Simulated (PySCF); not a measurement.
# C5H5NO at 2 levels of theory: results, times and hardware

C5H5NO (SMILES [H]N=Cc1ccco1) has 12 atoms, and is taken here as neutral and with spin multiplicity 1. An NMR calculation at the PBE0/pcSseg-1 level (144 basis functions) took 34 s in PySCF, on 1 thread of an AMD EPYC. Every run below took under a minute.

Neighbour distances include: C–O 1.34 to 1.36 Å, C–N 1.27 Å, C–C 1.37 to 1.46 Å, N–H 1.03 Å. TDDFT calculation with polarisability, run with PySCF 2.14.0 (with in-house routines). Settings: def2-SVPD (183 functions); density fitting; continuum solvent, dichloromethane. CAM-B3LYP (6 singlets) took 58 s on 1 thread of an AMD EPYC. Result: lowest singlet excitation 4.87 eV, HOMO–LUMO gap 7.67 eV.

The geometry is the same as above. NMR calculation, computed with PySCF 2.14.0 (with in-house routines). Settings: pcSseg-1 (144 functions); density fitting; continuum solvent, dichloromethane. PBE0 took 34 s on 1 thread of an AMD EPYC. Result: mean C shielding 43.3 ppm, mean H shielding 23.20 ppm, HOMO–LUMO gap 5.45 eV.

Each time is the wall time of a single run on a shared host, where other jobs can slow it. Results belong to these settings; their convergence is not shown here.
